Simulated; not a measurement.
# Cs3Bi2Cl9: results and run times by method

The system is a crystal of composition Cs3Bi2Cl9. A run at the r²SCAN level (14 atoms, 4×4×3 k mesh) finished in 86 s, on 1 thread of an Intel Xeon Platinum 8259CL (Cascade Lake). Every run below took under five minutes.

Starting cell: 14 atoms, space group P321, edges of 7.689, 7.689 and 9.500 Å, angles of 90°, 90° and 120°, 34.74 Å³ per atom. Relaxation of the atoms, run with an electronic-structure code. Further output: populations and field gradients. Settings: plane waves to 420 eV with PAW; a 4×4×3 k mesh; no spin polarisation. PBE took 85 s on 1 thread of an Intel Xeon Platinum 8259CL (Cascade Lake). Result: gap 3.10 eV.

Cell: 14 atoms, space group P321, edges of 7.689, 7.689 and 9.500 Å, angles of 90°, 90° and 120°, 34.74 Å³ per atom. Single point with forces, stress, populations and field gradients, run with an electronic-structure code. Settings: plane waves to 500 eV with PAW; a 4×4×3 k mesh; no spin polarisation. r²SCAN took 86 s on 1 thread of an Intel Xeon Platinum 8259CL (Cascade Lake). Result: gap 3.47 eV, pressure −0.2 GPa, largest force 0.122 eV/Å.

The r²SCAN run was launched with `dft run input.yaml --threads 1 --pin off --max-ram 2560MiB --backend cpu --events-out ev --progress --plain --runs-dir out`.

Times are wall-clock times, each measured once on a host shared with other jobs, which makes it rough. The times of the program are those of a development build of December 2026. Gaps are read on the k mesh, which can miss the band edges. Results belong to these settings; their convergence is not shown here.
